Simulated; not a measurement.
How long does ωB97X-V take for CH4BNO?

CH4BNO has 8 atoms, and is taken here with a charge of −1 and with spin multiplicity 2. A run at the ωB97X-V/x2c-TZVPPall level (180 basis functions) needed 2.0 min, on 2 threads of an Arm Neoverse V1. Every run below took under five minutes.

Neighbour distances include: C–O 1.50 Å, B–O 1.35 Å, B–N 1.38 Å, B–C 1.51 Å. Single points, computed with an electronic-structure code. Each one ran with 2 threads of an Arm Neoverse V1.

Method             Basis                         Energy (hartree)  Wall time  Notes
PBEsol-D3(BJ)-ATM  def2-TZVPP (180 functions)    −194.39264        8.0 s      unrestricted; also forces
ωB97X-V            x2c-TZVPPall (180 functions)  −195.40995        2.0 min    restricted open-shell

No cost ratio is given, since the runs differ in settings.

The ωB97X-V/x2c-TZVPPall run was launched with:
    dft run in.yaml --threads 2 --pin off --events-out ev --progress --plain --max-ram 4352MiB

Each time is the wall time of a single run on a shared host, where other jobs can slow it. The times of the program are those of a development build of December 2026. Unless noted, its times include a search for a lower state from other starts. Results belong to these settings; their convergence is not shown here.
